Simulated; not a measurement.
# C3H10Si2 at 2 levels of theory: results, times and hardware

C3H10Si2 (SMILES C1C[SiH2]C[SiH2]1) has 15 atoms, and is taken here as neutral and with spin multiplicity 3, which need not be its ground state. A run at the PBE0/def2-SVPD level (188 basis functions) needed 28 s, on 2 threads of an AMD EPYC 9R45 (Zen 5). Every run below took under a minute.

Neighbour distances: Si–C 1.90 Å, C–C 1.54 Å, Si–H 1.50 Å, C–H 1.10 Å. Single point, computed with an electronic-structure code. Settings: def2-SVPD (188 functions); unrestricted. PBE0 took 28 s on 2 threads of an AMD EPYC 9R45 (Zen 5). Result: energy −698.42444 hartree.

Another geometry was used too. Neighbour distances: Si–C 1.91 Å, C–C 1.53 Å, Si–H 1.47 Å, C–H 1.09 Å. Single point, run with an electronic-structure code. Settings: def2-SVP (128 functions); unrestricted; no search from other starts. r²SCAN-D4 took 2.8 s on 2 threads of an AMD EPYC 9R45 (Zen 5). Result: energy −698.67819 hartree.

The PBE0/def2-SVPD run was launched with `dft run input.yaml --threads 2 --pin off --max-ram 4350MiB --events-out events.jsonl --progress --plain --runs-dir runs`.

Times are wall-clock times, each measured once on a shared host, where other jobs can slow it. The times of the program are those of a development build of December 2026. Unless noted, its times include a search for a lower state from other starts. Results belong to these settings; their convergence is not shown here.
